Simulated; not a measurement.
# What PBE and CCSD(T) cost for CH9AlSi3

CH9AlSi3 (SMILES [AlH2][SiH2][SiH]1C[SiH2]1) has 14 atoms, and is taken here as neutral and with spin multiplicity 1. A run at the CCSD(T)/def2-TZVPP level (325 basis functions) finished in 8.1 min, on 4 threads of an AMD EPYC 9R14 (Zen 4). Every run below took under ten minutes.

Neighbour distances include: Si–Si 2.25 to 2.31 Å, Al–Si 2.47 Å, Si–C 1.88 to 1.91 Å, Si–H 1.48 to 1.52 Å. Single points, computed with an electronic-structure code. Each run used 4 threads of an AMD EPYC 9R14 (Zen 4).

| Method | Basis | Energy (hartree) | Correlation energy (hartree) | HOMO–LUMO gap (eV) | Dipole (D) | Wall time | Notes |
| --- | --- | --- | --- | --- | --- | --- | --- |
| PBE-D4 | def2-TZVPP (325 functions) | −1153.79026 | – | 3.76 | 1.76 | 2.9 s | also forces |
| r²SCAN-D4 | def2-TZVPP (325 functions) | −1154.29847 | – | 4.22 | 1.85 | 5.5 s | also forces |
| PBE0-D4 | def2-TZVPP (325 functions) | −1153.90865 | – | 5.52 | – | 4.1 s |  |
| ωB97M-V | def2-TZVPP (325 functions) | −1154.30132 | – | 9.17 | 1.76 | 13 s | also forces |
| ωB97X-V | def2-TZVPP (325 functions) | −1154.23847 | – | 9.65 | – | 9.0 s |  |
| B2PLYP | def2-TZVPP (325 functions) | −1153.89270 | – | – | – | 7.0 s | 21 frozen orbitals |
| MP2 | def2-QZVPP (607 functions) | −1152.52085 | −0.67521 | – | – | 26 s | 21 frozen orbitals |
| CCSD(T) | def2-TZVPP (325 functions) | −1152.55041 | −0.73977 | – | – | 8.1 min | 21 frozen orbitals |

On like hardware and at like settings, r²SCAN-D4/def2-TZVPP took about 1.9 times as long as PBE-D4/def2-TZVPP, and ωB97M-V/def2-TZVPP about 4.5 times. No ratio to PBE-D4/def2-TZVPP is drawn for the other higher levels, since the runs differ in settings.

The CCSD(T)/def2-TZVPP run was launched with `dft run in.yaml --threads 4 --pin off --events-out ev --progress --plain --max-ram 10444MiB`.

Each time is the wall time of a single run on a host shared with other jobs, which makes it rough. The program was a development build of December 2026, and later builds may differ in speed. Unless noted, its times include a search for a lower state from other starts. Results belong to these settings; their convergence is not shown here.
